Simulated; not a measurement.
# B2O: results and run times by method

The system is a periodic cell of composition B2O. A run at the r²SCAN level (12 atoms, 10×8×6 k mesh) finished in 3.6 min, on 1 thread of an Intel Xeon 6975P-C (Granite Rapids).

Cell: 12 atoms, space group P-1, edges of 3.969, 4.760 and 6.778 Å, angles of 75.7°, 88.6° and 71.4°, 9.78 Å³ per atom. Single points with forces and stress, computed with an electronic-structure code. Settings: no spin polarisation. Hardware for each run: 1 thread of an Intel Xeon 6975P-C (Granite Rapids).

| Method | Basis | k mesh | Gap (eV) | Pressure (GPa) | Largest force (eV/Å) | Wall time | Notes |
| --- | --- | --- | --- | --- | --- | --- | --- |
| PBE | PAW, 420 eV | 6×6×4 | 0.29 | 0.0 | 0.034 | 11 s |  |
| r²SCAN | PAW, 500 eV | 10×8×6 | 0.38 | −2.1 | 0.293 | 3.6 min | also bands on a path, DOS and populations |

No ratio is drawn from the two times, since the runs differ in settings.

The r²SCAN run was launched with `dft run input.yaml --threads 1 --pin off --max-ram 2560MiB --backend cpu --events-out ev --progress --plain --runs-dir out`.

Each time is the wall time of a single run on a shared host, where other jobs can slow it. The times of the program are those of a development build of December 2026. Gaps are read on the k mesh, which can miss the band edges. The results hold for the settings shown, and need not be converged.
